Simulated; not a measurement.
# How long does CCSD(T) take for C2FNaO?

C2FNaO has 5 atoms, and is taken here as neutral and with spin multiplicity 1. A run at the CCSD(T)/def2-TZVPP level (156 basis functions) finished in 3.1 min, on 1 thread of an AMD EPYC (Zen 3).

Neighbour distances include: Na–O 2.45 Å, Na–C 2.37 to 2.41 Å, C–F 1.34 Å, C–O 1.22 Å. Single points, run with an electronic-structure code. Each run used 1 thread of an AMD EPYC (Zen 3).

| Method | Basis | Energy (hartree) | Correlation energy (hartree) | HOMO–LUMO gap (eV) | Dipole (D) | Wall time | Notes |
| --- | --- | --- | --- | --- | --- | --- | --- |
| PBE0 | def2-TZVPD (189 functions) | −413.24378 | – | 3.50 | 7.52 | 14 s | also forces |
| CCSD(T) | def2-TZVPP (156 functions) | −412.91267 | −1.00054 | – | – | 3.1 min | 5 frozen orbitals |

No ratio is drawn from the two times, since the runs differ in settings.

Another geometry was used too. Neighbour distances include: Na–O 1.93 Å, Na–C 2.21 to 2.56 Å, C–F 1.35 Å, C–O 1.23 Å. Single point, run with an electronic-structure code. Settings: def2-SVP (71 functions); no search from other starts. r²SCAN-D4 took 4.2 s on 1 thread of an AMD EPYC (Zen 3). Result: energy −413.08928 hartree.

The CCSD(T)/def2-TZVPP run was launched with `dft run input.yaml --threads 1 --pin off --max-ram 2610MiB --events-out events.jsonl --progress --plain --runs-dir runs`.

Each time is the wall time of a single run on a shared host, where other jobs can slow it. The program was a development build of December 2026, and later builds may differ in speed. Unless noted, its times include a search for a lower state from other starts. Results belong to these settings; their convergence is not shown here.
